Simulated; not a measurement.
# Timings for Sn2GeO3: PBE and r²SCAN

The system is a crystal of composition Sn2GeO3. A run at the r²SCAN level (12 atoms, 8×2×8 k mesh) took 2.8 min, on 4 threads of an Intel Xeon Platinum 8175M (Skylake).

Cell: 12 atoms, space group Pmn2_1, edges of 3.532, 14.871 and 4.134 Å, angles of 90°, 18.10 Å³ per atom. Single points with forces and stress, computed with an electronic-structure code. Settings: no spin polarisation. Each one ran with 4 threads of an Intel Xeon Platinum 8175M (Skylake).

| Method | Basis | k mesh | Gap (eV) | Pressure (GPa) | Largest force (eV/Å) | Wall time | Notes |
| --- | --- | --- | --- | --- | --- | --- | --- |
| PBE | PAW, 420 eV | 6×2×4 | 0.94 | 0.0 | 0.007 | 11 s |  |
| r²SCAN | PAW, 500 eV | 8×2×8 | 1.22 | −3.9 | 0.540 | 2.8 min | also bands on a path, DOS, populations and fields on a grid |

No cost ratio is given, since the runs differ in settings.

The r²SCAN run was launched with `dft run input.yaml --threads 4 --pin off --max-ram 8192MiB --backend cpu --events-out ev --progress --plain --runs-dir out`.

Times are wall-clock times, each measured once on a host shared with other jobs, which makes it rough. The program was a development build of December 2026, and later builds may differ in speed. Gaps are read on the k mesh, which can miss the band edges. Results belong to these settings; their convergence is not shown here.
